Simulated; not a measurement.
Hf3MoAlN2 at 2 levels of theory: results, times and hardware

The system is a crystal of composition Hf3MoAlN2. A run at the r²SCAN level (7 atoms, 12×12×4 k mesh) needed 6.9 min, on 1 thread of an Intel Xeon 6975P-C (Granite Rapids). Every run below took under ten minutes.

Cell: 7 atoms, space group Cm, edges of 3.132, 3.132 and 12.110 Å, angles of 94.9°, 94.9° and 61°, 14.77 Å³ per atom. Single points with forces, stress, bands on a path, DOS, Bader charges, populations and fields on a grid, run with an electronic-structure code. Settings: a 12×12×4 k mesh; no spin polarisation. Each one ran with 1 thread of an Intel Xeon 6975P-C (Granite Rapids).

Method  Basis        Gap (eV)  Pressure (GPa)  Largest force (eV/Å)  Wall time
PBE     PAW, 420 eV  none      0.0             0.008                 4.3 min
r²SCAN  PAW, 500 eV  none      −2.7            0.268                 6.9 min

No ratio is drawn from the two times, since the runs differ in settings.

The r²SCAN run was launched with:
    dft run input.yaml --threads 1 --pin off --max-ram 2560MiB --backend cpu --events-out ev --progress --plain --runs-dir out

Each time is the wall time of a single run on a host shared with other jobs, which makes it rough. The times of the program are those of a development build of December 2026. The results hold for the settings shown, and need not be converged.
